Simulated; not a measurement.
# How long does CCSD(T) take for C2H4AlO?

C2H4AlO has 8 atoms, and is taken here with a charge of −1 and with spin multiplicity 1. A run at the CCSD(T)/def2-TZVPPD level (230 basis functions) took 96 s, on 2 threads of an Arm Neoverse V2. Every run below took under five minutes.

Neighbour distances include: Al–C 2.03 Å, C–O 1.18 Å, C–C 1.29 Å, Al–H 1.63 to 1.64 Å. Single points, computed with an electronic-structure code. Settings: def2-TZVPPD (230 functions). Each run used 2 threads of an Arm Neoverse V2.

| Method | Energy (hartree) | Correlation energy (hartree) | HOMO–LUMO gap (eV) | Wall time | Notes |
| --- | --- | --- | --- | --- | --- |
| PBE-D4 | −396.05430 | – | – | 2.8 s |  |
| r²SCAN-D4 | −396.26052 | – | – | 6.0 s |  |
| B3LYP-D4 | −396.41120 | – | – | 3.4 s |  |
| PBE0-D4 | −396.07736 | – | 5.61 | 3.5 s |  |
| ωB97M-V | −396.29044 | – | – | 13 s |  |
| CCSD(T) | −395.62899 | −0.70778 | – | 96 s | 8 frozen orbitals |

At the same numerical settings on the same kind of machine, r²SCAN-D4 took about 2.1 times as long as PBE-D4, ωB97M-V about 4.5 times and CCSD(T) about 34 times.

The CCSD(T) run was launched with `dft run in.yaml --threads 2 --pin off --events-out ev --progress --plain --max-ram 4352MiB`.

Each time is the wall time of a single run on a shared host, where other jobs can slow it. The times of the program are those of a development build of December 2026. Unless noted, its times include a search for a lower state from other starts. Results belong to these settings; their convergence is not shown here.
